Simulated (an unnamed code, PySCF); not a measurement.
# C5H7F: results and run times by method

C5H7F (SMILES FC1=CCCC1) has 13 atoms, and is taken here as neutral and with spin multiplicity 1. A run at the CCSD(T)/def2-TZVPP level (284 basis functions) finished in 6.4 min in the unnamed code, on 4 threads of an Arm Neoverse V1.

Neighbour distances: C–F 1.33 Å, C–C 1.32 to 1.54 Å, C–H 1.08 to 1.10 Å. Single points, computed with the unnamed code. Each one ran with 4 threads of an Arm Neoverse V1.

| Method | Basis | Energy (hartree) | Correlation energy (hartree) | HOMO–LUMO gap (eV) | Dipole (D) | Wall time | Notes |
| --- | --- | --- | --- | --- | --- | --- | --- |
| LDA | def2-TZVPP (284 functions) | −292.23052 | – | 5.27 | – | 2.2 s |  |
| BLYP-D4 | def2-TZVPP (284 functions) | −294.59301 | – | 5.34 | – | 2.8 s |  |
| B97M-V | def2-TZVPP (284 functions) | −294.65393 | – | 5.91 | – | 13 s |  |
| r²SCAN-D4 | def2-TZVPP (284 functions) | −294.52270 | – | 5.80 | 1.58 | 6.5 s | also forces |
| HSE06-D4 | def2-TZVPP (284 functions) | −294.34257 | – | 6.78 | – | 3.9 s |  |
| LC-ωPBE | def2-TZVPP (284 functions) | −294.50121 | – | 12.58 | – | 3.3 s |  |
| PBE0-D4 | def2-TZVPP (284 functions) | −294.35889 | – | 7.57 | – | 3.6 s |  |
| PBE-QIDH | def2-TZVPP (284 functions) | −294.30868 | – | – | – | 8.0 s | 6 frozen orbitals |
| MP2 | def2-QZVPP (552 functions) | −294.10355 | −1.14431 | – | – | 39 s | 6 frozen orbitals |
| RPA@PBE | def2-TZVPP (284 functions) | −294.60097 | −1.71454 | – | – | 9.0 s | 6 frozen orbitals |
| CCSD(T) | def2-TZVPP (284 functions) | −294.09964 | −1.15325 | – | – | 6.4 min | 6 frozen orbitals |

On like hardware and at like settings, PBE-QIDH/def2-TZVPP took about 3.7 times as long as LDA/def2-TZVPP, RPA@PBE/def2-TZVPP about 4.1 times and CCSD(T)/def2-TZVPP about 180 times. No ratio to LDA/def2-TZVPP is drawn for r²SCAN-D4/def2-TZVPP or MP2/def2-QZVPP, since the runs differ in settings.

Another geometry was used too. Neighbour distances: C–F 1.33 Å, C–C 1.33 to 1.55 Å, C–H 1.09 to 1.11 Å. NMR calculations, run with PySCF 2.14.0 (with in-house routines). Settings: pcSseg-1 (137 functions); density fitting. Each one ran with 1 thread of an Arm Neoverse V1.

| Method | Mean C shielding (ppm) | Mean H shielding (ppm) | HOMO–LUMO gap (eV) |
| --- | --- | --- | --- |
| PBE | 106.7 | 28.61 | 5.34 |
| B3LYP | 105.1 | 28.82 | 7.10 |

The CCSD(T)/def2-TZVPP run was launched with `dft run in.yaml --threads 4 --pin off --events-out ev --progress --plain --max-ram 10444MiB`.

Times are wall-clock times, each measured once on a host shared with other jobs, which makes it rough. The unnamed code was a development build of December 2026, and later builds may differ in speed. Unless noted, its times include a search for a lower state from other starts. Results belong to these settings; their convergence is not shown here.
